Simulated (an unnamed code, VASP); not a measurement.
# What r²SCAN cost for Ti2GeN4

The system is a crystal of composition Ti2GeN4. A relaxation of cell and atoms at the r²SCAN+rVV10 level (7 atoms, 6×6×6 k mesh) took 49 s in the unnamed code, on 4 threads of an Arm Neoverse N1.

Starting cell: 7 atoms, space group I-42m, edges of 4.705 Å, angles of 114°, 114° and 100.8°, 11.26 Å³ per atom. Relaxation of cell and atoms, run with the unnamed code. Settings: plane waves to 500 eV with PAW; a 6×6×6 k mesh; no spin polarisation. r²SCAN+rVV10 took 49 s on 4 threads of an Arm Neoverse N1. Result: relaxed volume 11.54 Å³/atom, gap 0.30 eV.

Starting cell: 7 atoms, space group I-42m, edges of 5.448 Å, angles of 132.9°, 132.9° and 68.8°, 12.17 Å³ per atom. Relaxation of cell and atoms, run with VASP 6.6.1. Settings: plane waves to 600 eV with PAW (Ge_d, N, Ti_sv); an 8×8×8 k mesh; no spin polarisation; PBEsol. Result: relaxed volume 13.17 Å³/atom, gap 1.57 eV.

The r²SCAN+rVV10 run was launched with `dft run input.yaml --threads 4 --pin off --max-ram 4608MiB --backend cpu --events-out ev --progress --plain --runs-dir out`.

Each time is the wall time of a single run on a host shared with other jobs, which makes it rough. The times of the unnamed code are those of a development build of December 2026. Gaps are read on the k mesh, which can miss the band edges. Results belong to these settings; their convergence is not shown here.
